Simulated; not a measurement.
# How long does CCSD(T) take for GaSi2H6Cl?

GaSi2H6Cl (SMILES [SiH3][Ga]([SiH3])[Cl]) has 10 atoms, and is taken here as neutral and with spin multiplicity 1. A run at the CCSD(T)/def2-SVP level (116 basis functions) needed 6.6 s, on 2 threads of an Intel Xeon 6975P-C (Granite Rapids).

Neighbour distances: Ga–Cl 2.21 Å, Ga–Si 2.44 Å, Si–H 1.50 Å. Single points, computed with an electronic-structure code. Hardware for each run: 2 threads of an Intel Xeon 6975P-C (Granite Rapids).

| Method | Basis | Energy (hartree) | Correlation energy (hartree) | HOMO–LUMO gap (eV) | Dipole (D) | Wall time | Notes |
| --- | --- | --- | --- | --- | --- | --- | --- |
| PBE0 | def2-TZVPD (240 functions) | −2967.07811 | – | 4.95 | 2.39 | 7.5 s | also forces |
| MP2 | def2-TZVPP (258 functions) | −2964.86405 | −0.66389 | – | – | 4.8 s | 24 frozen orbitals |
| CCSD(T) | def2-SVP (116 functions) | −2964.20265 | −0.61352 | – | – | 6.6 s | 24 frozen orbitals |

No ratio to PBE0/def2-TZVPD is drawn for MP2/def2-TZVPP or CCSD(T)/def2-SVP, since the runs differ in settings.

Another geometry was used too. Neighbour distances: Ga–Cl 2.13 Å, Ga–Si 2.45 Å, Si–H 1.48 Å. Single point, run with an electronic-structure code. Settings: def2-SVP (116 functions); no search from other starts. r²SCAN-D4 took 1.1 s on 2 threads of an Intel Xeon 6975P-C (Granite Rapids). Result: energy −2967.03323 hartree, HOMO–LUMO gap 3.69 eV.

The CCSD(T)/def2-SVP run was launched with `dft run input.yaml --threads 2 --pin off --max-ram 4350MiB --events-out events.jsonl --progress --plain --runs-dir runs`.

Times are wall-clock times, each measured once on a shared host, where other jobs can slow it. The times of the program are those of a development build of December 2026. Unless noted, its times include a search for a lower state from other starts. Results belong to these settings; their convergence is not shown here.
